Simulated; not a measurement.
# CHClSi2 at 6 levels of theory: results, times and hardware

CHClSi2 has 5 atoms, and is taken here as neutral and with spin multiplicity 1. A run at the CCSD(T)/def2-TZVPP level (171 basis functions) took 30 s, on 2 threads of an Arm Neoverse V1.

Neighbour distances: Si–Cl 2.03 Å, Si–Si 2.08 Å, Si–C 1.79 Å, Si–H 1.49 Å. Single points, computed with an electronic-structure code. Settings: def2-TZVPP (171 functions). Each one ran with 2 threads of an Arm Neoverse V1.

| Method | Energy (hartree) | Correlation energy (hartree) | HOMO–LUMO gap (eV) | Wall time | Notes |
| --- | --- | --- | --- | --- | --- |
| PBE-D4 | −1077.28296 | – | – | 1.8 s |  |
| r²SCAN-D4 | −1077.69957 | – | – | 4.1 s |  |
| B3LYP-D4 | −1077.86001 | – | – | 2.4 s |  |
| PBE0-D4 | −1077.36425 | – | 3.45 | 2.7 s |  |
| ωB97M-V | −1077.72823 | – | – | 8.5 s |  |
| CCSD(T) | −1076.33035 | −0.62293 | – | 30 s | 16 frozen orbitals |

On like hardware and at like settings, r²SCAN-D4 took about 2.3 times as long as PBE-D4, ωB97M-V about 4.9 times and CCSD(T) about 17 times.

The CCSD(T) run was launched with `dft run in.yaml --threads 2 --pin off --events-out ev --progress --plain --max-ram 4352MiB`.

Each time is the wall time of a single run on a host shared with other jobs, which makes it rough. The times of the program are those of a development build of December 2026. Unless noted, its times include a search for a lower state from other starts. Results belong to these settings; their convergence is not shown here.
